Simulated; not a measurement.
CH4O2S at 2 levels of theory: results, times and hardware

CH4O2S (SMILES C=O.OS) has 8 atoms, and is taken here as neutral and with spin multiplicity 1. A run at the r²SCAN-D4/def2-SVP level (80 basis functions) took 1.2 s, on 2 threads of an Arm Neoverse V1. Every run below took under ten seconds.

Neighbour distances include: S–O 1.58 Å, C–O 1.24 Å, S–H 1.37 Å, O–H 1.03 Å. No bond of normal length joins CH2O and H2SO, which come within 1.54 Å. Single points, computed with an electronic-structure code. Each one ran with 2 threads of an Arm Neoverse V1.

Method     Basis                    Energy (hartree)  Wall time  Notes
r²SCAN-D4  def2-SVP (80 functions)  −588.68106        1.2 s      no search from other starts
HF         STO-3G (28 functions)    −580.45121        0.10 s

No ratio is drawn from the two times, since the runs differ in settings.

The r²SCAN-D4/def2-SVP run was launched with:
    dft run input.yaml --threads 2 --pin off --max-ram 4350MiB --events-out events.jsonl --progress --plain --runs-dir runs

Times are wall-clock times, each measured once on a shared host, where other jobs can slow it. The program was a development build of December 2026, and later builds may differ in speed. Unless noted, its times include a search for a lower state from other starts. The results hold for the settings shown, and need not be converged.
